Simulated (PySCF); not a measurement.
# C3H7NOSi: results and run times by method

C3H7NOSi (SMILES O=C1CCN[SiH2]1) has 13 atoms, and is taken here as neutral and with spin multiplicity 1. An NMR calculation at the B3LYP/pcSseg-1 level (144 basis functions) took 14 s in PySCF, on 1 thread of an Arm Neoverse V1. Every run below took under a minute.

Neighbour distances include: Si–N 1.73 Å, Si–C 1.94 Å, C–O 1.20 Å, C–N 1.46 Å. NMR calculations, computed with PySCF 2.14.0 (with in-house routines). Settings: pcSseg-1 (144 functions); density fitting. Hardware for each run: 1 thread of an Arm Neoverse V1.
- KT3: 21 s; mean C shielding 75.9 ppm, mean H shielding 28.28 ppm, HOMO–LUMO gap 3.21 eV
- PBE: 20 s; mean C shielding 65.6 ppm, mean H shielding 28.05 ppm, HOMO–LUMO gap 3.00 eV
- B3LYP: 14 s; mean C shielding 64.3 ppm, mean H shielding 28.37 ppm, HOMO–LUMO gap 5.06 eV
- PBE0: 13 s; mean C shielding 70.7 ppm, mean H shielding 28.23 ppm, HOMO–LUMO gap 5.52 eV
- ωB97X-D: 17 s; mean C shielding 70.5 ppm, mean H shielding 28.40 ppm, HOMO–LUMO gap 9.25 eV

At the same numerical settings on the same kind of machine, PBE0 took about 0.67 times as long as PBE. A ratio under one can come from fewer iterations or a quieter host. No ratio to PBE is drawn for B3LYP, because of possibly different loads on the hosts.

Times are wall-clock times, each measured once on a host shared with other jobs, which makes it rough. Results belong to these settings; their convergence is not shown here.
